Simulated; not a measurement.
# BSi2H6: results and run times by method

BSi2H6 has 9 atoms, and is taken here with a charge of −1 and with spin multiplicity 1. A run at the CCSD(T)/def2-TZVPPD level (235 basis functions) needed 27 s, on 2 threads of an AMD EPYC 9R45 (Zen 5).

Neighbour distances: Si–Si 2.32 Å, B–Si 2.01 to 2.44 Å, Si–H 1.50 to 1.71 Å, B–H 1.21 to 1.35 Å. Single points, computed with an electronic-structure code. Settings: def2-TZVPPD (235 functions). Hardware for each run: 2 threads of an AMD EPYC 9R45 (Zen 5).

| Method | Energy (hartree) | Correlation energy (hartree) | HOMO–LUMO gap (eV) | Wall time | Notes |
| --- | --- | --- | --- | --- | --- |
| PBE-D4 | −607.12697 | – | – | 1.3 s |  |
| r²SCAN-D4 | −607.39559 | – | – | 2.1 s |  |
| B3LYP-D4 | −607.53235 | – | – | 2.0 s |  |
| PBE0-D4 | −607.19055 | – | 4.47 | 1.7 s |  |
| ωB97M-V | −607.38818 | – | – | 5.5 s |  |
| CCSD(T) | −606.49355 | −0.47467 | – | 27 s | 11 frozen orbitals |

With matching settings and hardware, r²SCAN-D4 took about 1.7 times as long as PBE-D4, ωB97M-V about 4.2 times and CCSD(T) about 21 times.

The CCSD(T) run was launched with `dft run in.yaml --threads 2 --pin off --events-out ev --progress --plain --max-ram 4352MiB`.

Times are wall-clock times, each measured once on a shared host, where other jobs can slow it. The program was a development build of December 2026, and later builds may differ in speed. Unless noted, its times include a search for a lower state from other starts. The results hold for the settings shown, and need not be converged.
